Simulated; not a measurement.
C4H4BrF3: results and run times by method

C4H4BrF3 (SMILES FC(F)(F)C1CC1Br) has 12 atoms, and is taken here as neutral and with spin multiplicity 1. A run at the CCSD(T)/def2-SVP level (150 basis functions) finished in 2.1 min, on 2 threads of an Arm Neoverse V2.

Neighbour distances: C–Br 1.93 Å, C–F 1.34 to 1.35 Å, C–C 1.50 to 1.51 Å, C–H 1.09 Å. Single points, run with an electronic-structure code. Each one ran with 2 threads of an Arm Neoverse V2.

Method   Basis                       Energy (hartree)  Correlation energy (hartree)  Wall time  Notes
MP2      def2-TZVPP (321 functions)  −3026.36979       −1.67065                      20 s       16 frozen orbitals
CCSD(T)  def2-SVP (150 functions)    −3025.22964       −1.38888                      2.1 min    16 frozen orbitals

No cost ratio is given, since the runs differ in settings.

Another geometry was used too. Neighbour distances: C–Br 1.92 Å, C–F 1.34 to 1.35 Å, C–C 1.49 to 1.51 Å, C–H 1.08 Å. Single point, computed with an electronic-structure code. Settings: def2-SVP (150 functions); no search from other starts. r²SCAN-D4 took 4.2 s on 2 threads of an Arm Neoverse V2. Result: energy −3027.62426 hartree, HOMO–LUMO gap 5.90 eV.

The CCSD(T)/def2-SVP run was launched with:
    dft run input.yaml --threads 2 --pin off --max-ram 5220MiB --events-out events.jsonl --progress --plain --runs-dir runs

Each time is the wall time of a single run on a shared host, where other jobs can slow it. The program was a development build of December 2026, and later builds may differ in speed. Unless noted, its times include a search for a lower state from other starts. Results belong to these settings; their convergence is not shown here.
